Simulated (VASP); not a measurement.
# Timings for Al4B3P: PBE and r²SCAN

The system is a crystal of composition Al4B3P. A run at the r²SCAN level (8 atoms, 12×12×4 k mesh) took 7.6 min in VASP, with 1 MPI rank on an Intel Xeon (Emerald Rapids).

Cell: 8 atoms, space group P3m1, edges of 3.103, 3.103 and 11.657 Å, angles of 90°, 90° and 120°, 12.15 Å³ per atom. Single points with forces and stress, computed with VASP 6.6.1. Settings: a 12×12×4 k mesh; no spin polarisation.

| Method | Basis | Gap (eV) | Pressure (GPa) | Largest force (eV/Å) | Wall time | Hardware | Notes |
| --- | --- | --- | --- | --- | --- | --- | --- |
| PBE | PAW (Al, B, P), 500 eV | none | −0.1 | 0.006 | 1.9 min | 1 MPI rank, AMD EPYC (Zen 5) | also fields on a grid |
| r²SCAN | PAW (Al, B, P), 550 eV | none | −2.4 | 0.114 | 7.6 min | 1 MPI rank, Intel Xeon (Emerald Rapids) |  |

No cost ratio is given, since the runs differ in hardware and settings. The time of r²SCAN includes a first step with PBE, which took 1.7 min.

Each step of the r²SCAN run was launched with `mpirun -np 1 vasp_std > vasp.out`.

Times are wall-clock times, each measured once on a shared host, where other jobs can slow it. Results belong to these settings; their convergence is not shown here.
